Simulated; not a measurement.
# Sn3Ge13: results and run times by method

The system is a periodic cell of composition Sn3Ge13. A relaxation of the atoms and part of the cell at the r²SCAN level (32 atoms, 3×3×6 shifted k mesh) finished in 17 min, on 8 threads of an AMD EPYC 7R43 (Zen 3).

Starting cell: 32 atoms, space group P1, edges of 11.350, 11.350 and 5.941 Å, angles of 90°, 23.92 Å³ per atom. Relaxation of the atoms and part of the cell, computed with an electronic-structure code. Settings: plane waves to 500 eV with PAW; a 3×3×6 shifted k mesh; no spin polarisation. r²SCAN took 17 min on 8 threads of an AMD EPYC 7R43 (Zen 3). Result: relaxed volume 24.06 Å³/atom, gap 0.26 eV.

Starting cell: 32 atoms, space group P1, edges of 11.354, 11.354 and 5.943 Å, angles of 90°, 23.94 Å³ per atom. Relaxation of the atoms and part of the cell, computed with an electronic-structure code. Settings: plane waves to 420 eV with PAW; a 3×3×6 shifted k mesh; no spin polarisation. PBEsol took 13 min on 8 threads of an AMD EPYC 7R43 (Zen 3). Result: relaxed volume 24.11 Å³/atom, no gap.

The r²SCAN run was launched with `dft run input.yaml --threads 8 --pin off --max-ram 12288MiB --backend cpu --events-out ev --progress --plain --runs-dir out`.

Times are wall-clock times, each measured once on a shared host, where other jobs can slow it. The program was a development build of December 2026, and later builds may differ in speed. Gaps are read on the k mesh, which can miss the band edges. Results belong to these settings; their convergence is not shown here.
